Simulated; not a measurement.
# Timings for B8N: PBE, MP2 and more

B8N has 9 atoms, and is taken here with a charge of +1 and with spin multiplicity 5, which need not be its ground state. A run at the MP2/def2-TZVP level (279 basis functions) finished in 9.0 s, on 4 threads of an Intel Xeon Platinum 8488C (Sapphire Rapids), building on an earlier run.

Neighbour distances: B–N 1.33 Å, B–B 1.58 to 1.96 Å. Single points, computed with an electronic-structure code. Settings: unrestricted; no search from other starts. Each run used 4 threads of an Intel Xeon Platinum 8488C (Sapphire Rapids).

| Method | Basis | Energy (hartree) | Correlation energy (hartree) | Wall time | Notes |
| --- | --- | --- | --- | --- | --- |
| PBE-D4 | def2-TZVP (279 functions) | −252.71903 | – | 3.7 s | started from an earlier run |
| r²SCAN-D4 | def2-TZVP (279 functions) | −252.92969 | – | 7.5 s | started from an earlier run |
| HF | 6-31G (81 functions) | −251.21400 | – | 0.95 s |  |
| CAM-B3LYP-D4 | def2-TZVP (279 functions) | −252.86516 | – | 16 s | started from an earlier run |
| PBE0-D4 | def2-TZVP (279 functions) | −252.73568 | – | 7.5 s | started from an earlier run |
| ωB97X-V | def2-TZVP (279 functions) | −252.96538 | – | 32 s | started from an earlier run |
| MP2 | def2-TZVP (279 functions) | −252.27889 | −0.85637 | 9.0 s | 9 frozen orbitals; started from an earlier run |

No ratio to PBE-D4/def2-TZVP is drawn for the higher levels, because of a start from an earlier run. ⟨S²⟩ of the unrestricted determinant reaches 6.23, against 6.00 for a pure spin state.

The MP2/def2-TZVP run was launched with `dft run in.yaml --threads 4 --pin off --events-out ev --progress --plain --max-ram 4787MiB`.

Each time is the wall time of a single run on a host shared with other jobs, which makes it rough. The times of the program are those of a development build of December 2026. Results belong to these settings; their convergence is not shown here.
